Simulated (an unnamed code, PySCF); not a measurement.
# How long does CCSD(T) take for C4H9BF2Si?

C4H9BF2Si (SMILES FB(F)[SiH]1CCCC1) has 17 atoms, and is taken here as neutral and with spin multiplicity 1. A run at the CCSD(T)/def2-SVP level (161 basis functions) finished in 59 s in the unnamed code, on 4 threads of an Arm Neoverse V1.

Neighbour distances include: Si–C 1.91 Å, B–Si 2.03 Å, B–F 1.32 to 1.33 Å, C–C 1.53 to 1.54 Å. NMR calculations, run with PySCF 2.14.0 (with in-house routines). Settings: pcSseg-1 (188 functions); density fitting. Each run used 1 thread of an Arm Neoverse V1.
- KT2: mean C shielding 160.3 ppm, mean H shielding 29.58 ppm, HOMO–LUMO gap 5.21 eV
- PBE0 (continuum solvent, chloroform; also field gradients): mean C shielding 163.7 ppm, mean H shielding 29.74 ppm, HOMO–LUMO gap 7.27 eV

Neighbour distances include: Si–C 1.91 Å, B–Si 2.03 Å, B–F 1.32 to 1.33 Å, C–C 1.53 to 1.54 Å. Single points, run with the unnamed code. Each one ran with 4 threads of an Arm Neoverse V1.
- MP2 (def2-TZVPP, 385 functions; 12 frozen orbitals): 13 s; energy −670.89719 hartree, correlation energy −1.39414 hartree
- CCSD(T) (def2-SVP, 161 functions; 12 frozen orbitals): 59 s; energy −670.15954 hartree, correlation energy −1.20800 hartree

No ratio is drawn from the two times, since the runs differ in settings.

Another geometry was used too. Neighbour distances include: Si–C 1.92 Å, B–Si 1.98 Å, B–F 1.32 Å, C–C 1.52 to 1.53 Å. Single point, computed with the unnamed code. Settings: def2-SVP (161 functions); no search from other starts. r²SCAN-D4 took 2.4 s on 4 threads of an Arm Neoverse V1. Result: energy −671.39398 hartree.

The CCSD(T)/def2-SVP run was launched with `dft run input.yaml --threads 4 --pin off --max-ram 7830MiB --events-out events.jsonl --progress --plain --runs-dir runs`.

Each time is the wall time of a single run on a host shared with other jobs, which makes it rough. The times of the unnamed code are those of a development build of December 2026. Unless noted, its times include a search for a lower state from other starts. The results hold for the settings shown, and need not be converged.
